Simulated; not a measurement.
# How long does PBE0 take for CH4F3NOW?

CH4F3NOW has 11 atoms, and is taken here with a charge of +1 and with spin multiplicity 2. A run at the PBE0/def2-SVPD level (199 basis functions) took 46 s, on 2 threads of an Arm Neoverse V2. Every run below took under a minute.

Neighbour distances include: W–F 1.88 to 1.89 Å, W–O 1.87 Å, W–N 1.71 Å, C–N 1.41 Å. Single point, run with an electronic-structure code. Settings: def2-SVPD (199 functions); unrestricted; core potential. PBE0 took 46 s on 2 threads of an Arm Neoverse V2. Result: energy −536.11401 hartree.

Another geometry was used too. Neighbour distances include: W–F 1.81 to 1.92 Å, W–O 1.87 Å, W–N 1.87 Å, C–N 1.20 Å. The geometry need not be a minimum. Single point with forces, run with an electronic-structure code. Settings: x2c-TZVPPall (339 functions); restricted open-shell. r²SCAN0-D4 took 43 s on 4 threads of an AMD EPYC 9R45 (Zen 5). Result: energy −16615.55304 hartree.

The PBE0/def2-SVPD run was launched with `dft run input.yaml --threads 2 --pin off --max-ram 6090MiB --events-out events.jsonl --progress --plain --runs-dir runs`.

Each time is the wall time of a single run on a host shared with other jobs, which makes it rough. The program was a development build of December 2026, and later builds may differ in speed. Unless noted, its times include a search for a lower state from other starts. The results hold for the settings shown, and need not be converged.
